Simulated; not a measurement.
# The cost of calculations on C5H8OS

C5H8OS (SMILES CCC(S)=C1CO1) has 15 atoms, and is taken here as neutral and with spin multiplicity 1. A run at the CCSD(T)/def2-SVP level (142 basis functions) finished in 2.1 min, on 2 threads of an AMD EPYC (Zen 3).

Neighbour distances include: C–S 1.78 Å, C–O 1.34 to 1.46 Å, C–C 1.33 to 1.52 Å, S–H 1.36 Å. Single points, computed with an electronic-structure code. Each run used 2 threads of an AMD EPYC (Zen 3).

| Method | Basis | Energy (hartree) | Correlation energy (hartree) | Wall time | Notes |
| --- | --- | --- | --- | --- | --- |
| MP2 | def2-TZVPP (340 functions) | −667.66037 | −1.23859 | 56 s | 11 frozen orbitals |
| CCSD(T) | def2-SVP (142 functions) | −667.07704 | −1.10001 | 2.1 min | 11 frozen orbitals |

No cost ratio is given, since the runs differ in settings.

Another geometry was used too. Neighbour distances include: C–S 1.78 Å, C–O 1.36 to 1.43 Å, C–C 1.31 to 1.53 Å, S–H 1.33 Å. Single point, run with an electronic-structure code. Settings: def2-SVP (142 functions); no search from other starts. r²SCAN-D4 took 13 s on 2 threads of an AMD EPYC (Zen 3). Result: energy −668.17407 hartree, HOMO–LUMO gap 4.98 eV.

The CCSD(T)/def2-SVP run was launched with `dft run input.yaml --threads 2 --pin off --max-ram 5220MiB --events-out events.jsonl --progress --plain --runs-dir runs`.

Times are wall-clock times, each measured once on a host shared with other jobs, which makes it rough. The program was a development build of December 2026, and later builds may differ in speed. Unless noted, its times include a search for a lower state from other starts. Results belong to these settings; their convergence is not shown here.
